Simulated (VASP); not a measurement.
# How long does r²SCAN take for ZnGa3Bi?

The system is a crystal of composition ZnGa3Bi. A relaxation of cell and atoms at the r²SCAN level (5 atoms, 6×6×6 k mesh) took 24 min in VASP, with 1 MPI rank on an AMD EPYC 7R43 (Zen 3).

Starting cell: 5 atoms, space group Pm-3m, edges of 4.711 Å, angles of 90°, 20.92 Å³ per atom. Relaxations of cell and atoms, run with VASP 6.6.1. Settings: plane waves to 600 eV with PAW (Bi_d, Ga_d, Zn); a 6×6×6 k mesh; no spin polarisation. Each one ran with 1 MPI rank on an AMD EPYC 7R43 (Zen 3).
- PBE: 5.2 min; relaxed volume 23.87 Å³/atom, no gap
- r²SCAN: 24 min; relaxed volume 23.02 Å³/atom, no gap

No ratio is drawn from the two times, since the runs differ in settings. The cell relaxes to 23.02 Å³ per atom with r²SCAN, against 23.87 with PBE.

The r²SCAN run was launched with `mpirun -np 1 vasp_std > vasp.out`.

Each time is the wall time of a single run on a host shared with other jobs, which makes it rough. The results hold for the settings shown, and need not be converged.
